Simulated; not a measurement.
The cost of calculations on CH10N2Si2

CH10N2Si2 has 15 atoms, and is taken here with a charge of +1 and with spin multiplicity 2. A run at the CCSD(T)/def2-TZVPP level (317 basis functions) needed 39 s, on one NVIDIA H100 GPU and 2 threads of an AMD EPYC 7R13 (Zen 3). Every run below took under a minute.

Neighbour distances include: Si–Si 2.36 Å, Si–N 1.72 Å, Si–C 1.87 Å, Si–H 1.49 Å. Single points, run with an electronic-structure code. Settings: unrestricted. Each one ran with one NVIDIA H100 GPU and 2 threads of an AMD EPYC 7R13 (Zen 3).

Method     Basis                       Energy (hartree)  Correlation energy (hartree)  Wall time  Notes
PBE-D4     def2-TZVPP (317 functions)  −731.97800        –                             5.5 s
r²SCAN-D4  def2-TZVPP (317 functions)  −732.32700        –                             6.5 s
B3LYP-D4   def2-TZVPP (317 functions)  −732.52757        –                             6.6 s
PBE0-D4    def2-TZVPP (317 functions)  −732.04175        –                             6.0 s
ωB97M-V    def2-TZVPP (317 functions)  −732.32480        –                             11 s
B2PLYP     def2-TZVPP (317 functions)  −732.07890        –                             13 s       13 frozen orbitals
MP2        def2-QZVPP (611 functions)  −731.21434        −0.87042                      19 s       13 frozen orbitals
CCSD(T)    def2-TZVPP (317 functions)  −731.24665        −0.92835                      39 s       13 frozen orbitals

No ratio to PBE-D4/def2-TZVPP is drawn for the higher levels, because of different settings or searches for a lower state. The T1 diagnostic reaches 0.065, so coupled cluster is less dependable here than usual. A busy host probably lengthened the run of PBE0-D4/def2-TZVPP.

The CCSD(T)/def2-TZVPP run was launched with:
    dft run in.yaml --threads 2 --pin off --events-out ev --progress --plain --max-ram 32768MiB --backend cuda --devices 0, --max-vram 18GiB

Each time is the wall time of a single run on a host shared with other jobs, which makes it rough. Other jobs may have used the GPU too. The program was a development build of December 2026, and later builds may differ in speed. Unless noted, its times include a search for a lower state from other starts. Results belong to these settings; their convergence is not shown here.
